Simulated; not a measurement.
# C4H6F2SSe: results and run times by method

C4H6F2SSe (SMILES FC1(F)CCSC[Se]1) has 14 atoms, and is taken here as neutral and with spin multiplicity 1. A run at the CCSD(T)/def2-SVP level (164 basis functions) needed 30 s, on 4 threads of an AMD EPYC 9R45 (Zen 5).

Neighbour distances include: C–Se 1.97 to 1.99 Å, C–S 1.83 to 1.84 Å, C–F 1.36 Å, C–C 1.52 to 1.53 Å. Single points, computed with an electronic-structure code. Each run used 4 threads of an AMD EPYC 9R45 (Zen 5).

| Method | Basis | Energy (hartree) | Correlation energy (hartree) | Wall time | Notes |
| --- | --- | --- | --- | --- | --- |
| MP2 | def2-TZVPP (360 functions) | −3152.97111 | −1.61509 | 6.0 s | 20 frozen orbitals |
| CCSD(T) | def2-SVP (164 functions) | −3151.86946 | −1.37704 | 30 s | 20 frozen orbitals |

No cost ratio is given, since the runs differ in settings.

Another geometry was used too. Neighbour distances include: C–Se 1.97 to 2.00 Å, C–S 1.82 to 1.83 Å, C–F 1.35 Å, C–C 1.52 Å. Single point, run with an electronic-structure code. Settings: def2-SVP (164 functions); no search from other starts. r²SCAN-D4 took 1.1 s on 4 threads of an AMD EPYC 9R45 (Zen 5). Result: energy −3154.57064 hartree.

The CCSD(T)/def2-SVP run was launched with `dft run input.yaml --threads 4 --pin off --max-ram 7830MiB --events-out events.jsonl --progress --plain --runs-dir runs`.

Times are wall-clock times, each measured once on a host shared with other jobs, which makes it rough. The program was a development build of December 2026, and later builds may differ in speed. Unless noted, its times include a search for a lower state from other starts. Results belong to these settings; their convergence is not shown here.
